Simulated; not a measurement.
The cost of calculations on Pt2Ni

Pt2Ni has 3 atoms, and is taken here as neutral and with spin multiplicity 5, which need not be its ground state. A run at the CCSD(T)/def2-TZVP level (125 basis functions) finished in 3.2 min, on 2 threads of an Intel Xeon Platinum 8259CL (Cascade Lake), building on an earlier run.

Neighbour distances: Pt–Pt 2.50 Å, Pt–Ni 2.33 to 2.36 Å. Single points, computed with an electronic-structure code. Settings: def2-TZVP (125 functions); unrestricted; core potential; started from an earlier run. Each one ran with 2 threads of an Intel Xeon Platinum 8259CL (Cascade Lake).

Method        Energy (hartree)  Correlation energy (hartree)  Wall time  Notes
PBE-D4        −1746.88252       –                             16 s       no search from other starts
r²SCAN-D4     −1747.10435       –                             36 s       no search from other starts
HF            −1743.66238       –                             25 s       no search from other starts
BHLYP-D4      −1746.62118       –                             60 s       no search from other starts
CAM-B3LYP-D4  −1746.95791       –                             29 s       no search from other starts
PBE0-D4       −1746.73296       –                             3.4 min
B2PLYP        −1746.36504       –                             46 s       5 frozen orbitals; no search from other starts
RPA@PBE       −1745.45665       −2.04851                      12 s       5 frozen orbitals; no search from other starts
CCSD(T)       −1745.00411       −1.34172                      3.2 min    5 frozen orbitals; no search from other starts

No ratio to PBE-D4 is drawn for the higher levels, because of different settings or a start from an earlier run. ⟨S²⟩ of the unrestricted determinant reaches 6.20, against 6.00 for a pure spin state. The T1 diagnostic reaches 0.056, so coupled cluster is less dependable here than usual.

The CCSD(T) run was launched with:
    dft run in.yaml --threads 2 --pin off --events-out ev --progress --plain --max-ram 4352MiB

Each time is the wall time of a single run on a host shared with other jobs, which makes it rough. The times of the program are those of a development build of December 2026. Unless noted, its times include a search for a lower state from other starts. Results belong to these settings; their convergence is not shown here.
